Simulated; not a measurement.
IrAs2 at 2 levels of theory: results, times and hardware

The system is a crystal of composition IrAs2. A relaxation of cell and atoms at the r²SCAN level (6 atoms, 5×4×9 k mesh) finished in 4.2 min, on 2 threads of an Arm Neoverse V1, building on an earlier run. Every run below took under five minutes.

Starting cell: 6 atoms, space group Pnnm, edges of 5.374, 6.122 and 2.939 Å, angles of 90°, 16.12 Å³ per atom. Relaxation of cell and atoms, run with an electronic-structure code. Further output: DOS, Bader charges, populations and fields on a grid. Settings: plane waves to 500 eV with PAW; a 5×4×9 k mesh; no spin polarisation; started from an earlier run. r²SCAN took 4.2 min on 2 threads of an Arm Neoverse V1. Result: relaxed volume 17.91 Å³/atom, no gap.

Another cell: 12 atoms, space group P2_12_12, edges of 5.213, 6.154 and 6.803 Å, angles of 90°, 18.19 Å³ per atom. Single point with forces and stress, computed with an electronic-structure code. Settings: plane waves to 420 eV with PAW; a 4×4×4 k mesh; no spin polarisation. PBE took 46 s on 1 thread of an Intel Xeon at 2.7 GHz. Result: gap 0.27 eV, pressure 0.0 GPa, largest force 0.023 eV/Å.

The r²SCAN run was launched with:
    dft run input.yaml --threads 2 --pin off --max-ram 3584MiB --backend cpu --events-out ev --progress --plain --runs-dir out

Times are wall-clock times, each measured once on a shared host, where other jobs can slow it. The times of the program are those of a development build of December 2026. Gaps are read on the k mesh, which can miss the band edges. Results belong to these settings; their convergence is not shown here.
